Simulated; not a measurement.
# What HF and r²SCAN cost for C3H5Ge

C3H5Ge has 9 atoms, and is taken here with a charge of −1 and with spin multiplicity 1. A run at the r²SCAN-D4/def2-SVPD level (138 basis functions) finished in 4.2 s, on 2 threads of an Intel Xeon at 2.5 GHz (Skylake/Cascade Lake).

Neighbour distances: Ge–C 1.82 Å, C–C 1.48 to 1.50 Å, C–H 1.09 to 1.10 Å. No bond of normal length joins C3H4Ge and H, which come within 1.92 Å. Single points, run with an electronic-structure code. Each one ran with 2 threads of an Intel Xeon at 2.5 GHz (Skylake/Cascade Lake).

| Method | Basis | Energy (hartree) | Wall time | Notes |
| --- | --- | --- | --- | --- |
| r²SCAN-D4 | def2-SVPD (138 functions) | −2193.83595 | 4.2 s | no search from other starts |
| HF | STO-3G (38 functions) | −2166.56837 | 0.51 s |  |

No ratio is drawn from the two times, since the runs differ in settings.

The r²SCAN-D4/def2-SVPD run was launched with `dft run input.yaml --threads 2 --pin off --max-ram 4350MiB --events-out events.jsonl --progress --plain --runs-dir runs`.

Times are wall-clock times, each measured once on a shared host, where other jobs can slow it. The times of the program are those of a development build of December 2026. Unless noted, its times include a search for a lower state from other starts. The results hold for the settings shown, and need not be converged.
